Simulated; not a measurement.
CH3BeClGe: results and run times by method

CH3BeClGe has 7 atoms, and is taken here as neutral and with spin multiplicity 3, which need not be its ground state. A run at the r²SCAN-D4/def2-SVP level (88 basis functions) finished in 4.5 s, on 2 threads of an Arm Neoverse V2. Every run below took under ten seconds.

Neighbour distances include: Ge–Cl 2.38 Å, Ge–C 1.92 Å, Be–Cl 2.03 Å, Be–C 1.74 Å. No bond of normal length joins CHBeClGe, H and H, which come within 0.80 Å. Single points, run with an electronic-structure code. Settings: unrestricted. Each run used 2 threads of an Arm Neoverse V2.

Method     Basis                    Energy (hartree)  Wall time  Notes
r²SCAN-D4  def2-SVP (88 functions)  −2591.19393       4.5 s      no search from other starts
HF         STO-3G (40 functions)    −2559.81155       0.70 s

No cost ratio is given, since the runs differ in settings.

The r²SCAN-D4/def2-SVP run was launched with:
    dft run input.yaml --threads 2 --pin off --max-ram 4350MiB --events-out events.jsonl --progress --plain --runs-dir runs

Times are wall-clock times, each measured once on a host shared with other jobs, which makes it rough. The program was a development build of December 2026, and later builds may differ in speed. Unless noted, its times include a search for a lower state from other starts. The results hold for the settings shown, and need not be converged.
